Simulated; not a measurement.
How long does HSE06 take for Hf32HO63Cl?

The system is a supercell of composition Hf32HO63Cl. A run at the HSE06 level (97 atoms, 1×1×1 shifted k mesh) needed 52 s, on one NVIDIA GB200 GPU and 8 threads of an Arm Neoverse V2. Every run below took under a minute.

Cell: 97 atoms, edges of 10.192, 10.353 and 10.541 Å, angles of 90°, 99.6° and 90°, 11.31 Å³ per atom. Single points with forces, populations and analysis of states, run with an electronic-structure code. Settings: a 1×1×1 shifted k mesh; no spin polarisation; symmetry off. Each run used one NVIDIA GB200 GPU and 8 threads of an Arm Neoverse V2.

Method  Basis        Gap (eV)  Largest force (eV/Å)  Wall time
r²SCAN  PAW, 500 eV  3.64      0.226                 4.9 s
HSE06   PAW, 420 eV  4.57      0.243                 52 s

No cost ratio is given, since the runs differ in settings.

The HSE06 run was launched with:
    dft run in.yaml --threads 8 --pin off --max-ram 118750MiB --runs-dir r --events-out ev --progress --plain --backend cuda --devices 0, --max-vram 170GiB

Each time is the wall time of a single run on a host shared with other jobs, which makes it rough. Other jobs may have used the GPU too. The times of the program are those of a development build of December 2026. Gaps lie between the cell's highest filled and lowest empty level on the k mesh. The results hold for the settings shown, and need not be converged.
